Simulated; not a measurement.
# Timings for CH5BO: B3LYP5 and LC-ωPBE

CH5BO has 8 atoms, and is taken here as neutral and with spin multiplicity 3, which need not be its ground state. A run at the LC-ωPBE/x2c-TZVPPall level (163 basis functions) took 6.5 s, on 2 threads of an Arm Neoverse V2. Every run below took under ten seconds.

Neighbour distances include: C–O 1.50 Å, B–O 1.68 Å, B–C 1.55 Å, O–H 0.96 Å. Single point with forces, computed with an electronic-structure code. Settings: x2c-TZVPPall (163 functions); restricted open-shell. LC-ωPBE took 6.5 s on 2 threads of an Arm Neoverse V2. Result: energy −140.94224 hartree, dipole 1.98 D.

Another geometry was used too. Neighbour distances include: C–O 1.53 Å, B–C 1.67 Å, O–H 0.74 Å, C–H 0.98 to 1.22 Å. The geometry need not be a minimum. Single point with forces, run with an electronic-structure code. Settings: def2-SVP (67 functions); restricted open-shell. B3LYP5 took 1.8 s on 2 threads of an Arm Neoverse V2. Result: energy −140.60007 hartree, dipole 3.39 D.

The LC-ωPBE/x2c-TZVPPall run was launched with `dft run in.yaml --threads 2 --pin off --events-out ev --progress --plain --max-ram 4352MiB`.

Each time is the wall time of a single run on a shared host, where other jobs can slow it. The times of the program are those of a development build of December 2026. Unless noted, its times include a search for a lower state from other starts. The results hold for the settings shown, and need not be converged.
